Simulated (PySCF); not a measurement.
# Timings for C8H5NO: KT3, PBE0 and more

C8H5NO (SMILES N#CC(=O)c1ccccc1) has 15 atoms, and is taken here as neutral and with spin multiplicity 1. An NMR calculation at the PBE0/pcSseg-2 level (430 basis functions) took 3.8 min in PySCF, on 2 threads of an Intel Xeon at 2.5 GHz.

Neighbour distances: C–O 1.21 Å, C–N 1.15 Å, C–C 1.38 to 1.48 Å, C–H 1.08 Å. NMR calculations, run with PySCF 2.14.0 (with in-house routines). Settings: pcSseg-2 (430 functions); density fitting. Each one ran with 2 threads of an Intel Xeon at 2.5 GHz.
- KT3: 3.6 min; mean C shielding 51.3 ppm, mean H shielding 23.67 ppm, HOMO–LUMO gap 3.37 eV
- B97-2: 3.0 min; mean C shielding 44.3 ppm, mean H shielding 23.42 ppm, HOMO–LUMO gap 4.97 eV
- PBE0 (also field gradients and fields on a grid): 3.8 min; mean C shielding 42.0 ppm, mean H shielding 23.24 ppm, HOMO–LUMO gap 5.26 eV
- ωB97X-D: 4.1 min; mean C shielding 40.6 ppm, mean H shielding 23.33 ppm, HOMO–LUMO gap 8.72 eV

On like hardware and at like settings, ωB97X-D took about 1.1 times as long as KT3. No ratio to KT3 is drawn for PBE0, since the runs differ in settings.

Each time is the wall time of a single run on a host shared with other jobs, which makes it rough. Results belong to these settings; their convergence is not shown here.
